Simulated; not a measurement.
# What PBEsol and HSE06 cost for HfO2

The system is a periodic cell of composition HfO2. A run at the HSE06 level (48 atoms, 1×1×1 shifted k mesh) needed 54 s, on one NVIDIA H100 GPU and 2 threads of an AMD EPYC 7R13 (Zen 3). Every run below took under a minute.

Cell: 48 atoms, space group P2_1/c, edges of 10.192, 10.353 and 5.271 Å, angles of 90°, 99.6° and 90°, 11.42 Å³ per atom. Single points with forces, populations and analysis of states, run with an electronic-structure code. Settings: a 1×1×1 shifted k mesh; no spin polarisation; symmetry off. Hardware for each run: one NVIDIA H100 GPU and 2 threads of an AMD EPYC 7R13 (Zen 3).
- PBEsol (plane waves to 420 eV with PAW; also stress): 10 s; gap 4.48 eV, largest force 0.034 eV/Å
- r²SCAN (plane waves to 500 eV with PAW): 12 s; gap 5.09 eV, largest force 0.094 eV/Å
- HSE06 (plane waves to 420 eV with PAW): 54 s; gap 6.24 eV, largest force 0.181 eV/Å

No ratio to PBEsol is drawn for r²SCAN or HSE06, since the runs differ in settings. The gap is 1.76 eV wider with HSE06 than with PBEsol.

The HSE06 run was launched with `dft run in.yaml --threads 2 --pin off --max-ram 20900MiB --runs-dir r --events-out ev --progress --plain --backend cuda --devices 0, --max-vram 18GiB`.

Times are wall-clock times, each measured once on a host shared with other jobs, which makes it rough. Other jobs may have used the GPU too. The times of the program are those of a development build of December 2026. Gaps are read on the k mesh, which can miss the band edges. The 1×1×1 mesh is coarse, and a denser one would cost more. The results hold for the settings shown, and need not be converged.
